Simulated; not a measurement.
# Timings for CH4CuGaOSi: HF and r²SCAN

CH4CuGaOSi has 9 atoms, and is taken here as neutral and with spin multiplicity 1. A run at the r²SCAN-D4/def2-SVP level (129 basis functions) took 3.9 s, on 2 threads of an Arm Neoverse V1. Every run below took under a minute.

Neighbour distances include: Ga–O 1.88 Å, Cu–C 2.00 Å, Si–O 1.58 Å, Si–C 1.76 Å. No bond of normal length joins CH2CuGaOSi, H and H, which come within 0.78 Å. Single points, run with an electronic-structure code. Hardware for each run: 2 threads of an Arm Neoverse V1.
- r²SCAN-D4 (def2-SVP, 129 functions; no search from other starts): 3.9 s; energy −3969.74265 hartree
- HF (STO-3G, 59 functions): 11 s; energy −3920.15581 hartree

No ratio is drawn from the two times, since the runs differ in settings.

The r²SCAN-D4/def2-SVP run was launched with `dft run input.yaml --threads 2 --pin off --max-ram 4350MiB --events-out events.jsonl --progress --plain --runs-dir runs`.

Times are wall-clock times, each measured once on a host shared with other jobs, which makes it rough. The program was a development build of December 2026, and later builds may differ in speed. Unless noted, its times include a search for a lower state from other starts. The results hold for the settings shown, and need not be converged.
